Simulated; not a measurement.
Timings for MgBeH: PBE, CCSD(T) and more

MgBeH has 3 atoms, and is taken here with a charge of +1 and with spin multiplicity 1. A run at the CCSD(T)/def2-QZVPP level (129 basis functions) needed 4.2 s, on 1 thread of an Intel Xeon at 2.6 GHz. Every run below took under ten seconds.

Neighbour distances: Mg–Be 2.58 Å, Mg–H 1.72 Å. Single points, run with an electronic-structure code.

Method   Basis                       Energy (hartree)  Correlation energy (hartree)  HOMO–LUMO gap (eV)  Wall time  Hardware                         Notes
BLYP     def2-QZVPP (129 functions)  −215.08974        –                             –                   1.3 s      1 thread, Intel Xeon at 2.6 GHz
PBE      def2-QZVPP (129 functions)  −214.92459        –                             2.20                1.2 s      1 thread, Intel Xeon at 2.6 GHz
B97M-V   def2-QZVPP (129 functions)  −215.06742        –                             –                   4.3 s      1 thread, Intel Xeon at 2.6 GHz
r²SCAN   def2-QZVPP (129 functions)  −215.04160        –                             –                   2.0 s      1 thread, Intel Xeon at 2.6 GHz
HF       def2-TZVPP (65 functions)   −214.51554        –                             –                   1.1 s      1 thread, AMD EPYC 7R13 (Zen 3)  unrestricted
B3LYP    def2-QZVPP (129 functions)  −215.11502        –                             –                   2.0 s      1 thread, Intel Xeon at 2.6 GHz
PBE0     def2-QZVPP (129 functions)  −214.94873        –                             3.86                1.8 s      1 thread, Intel Xeon at 2.6 GHz
ωB97M-V  def2-QZVPP (129 functions)  −215.06359        –                             7.76                4.3 s      1 thread, Intel Xeon at 2.6 GHz
B2PLYP   def2-QZVPP (129 functions)  −214.95323        –                             –                   2.8 s      1 thread, Intel Xeon at 2.6 GHz  6 frozen orbitals
CCSD(T)  def2-QZVPP (129 functions)  −214.60683        −0.08210                      –                   4.2 s      1 thread, Intel Xeon at 2.6 GHz  6 frozen orbitals

On like hardware and at like settings, r²SCAN/def2-QZVPP took about 1.7 times as long as PBE/def2-QZVPP, ωB97M-V/def2-QZVPP about 3.5 times and B2PLYP/def2-QZVPP about 2.3 times. No ratio to PBE/def2-QZVPP is drawn for B3LYP/def2-QZVPP, PBE0/def2-QZVPP or CCSD(T)/def2-QZVPP, because of possibly different loads on the hosts.

The CCSD(T)/def2-QZVPP run was launched with:
    dft run in.yaml --threads 1 --pin off --events-out ev --progress --plain --max-ram 2393MiB

Times are wall-clock times, each measured once on a host shared with other jobs, which makes it rough. The times of the program are those of a development build of December 2026. Unless noted, its times include a search for a lower state from other starts. The results hold for the settings shown, and need not be converged.
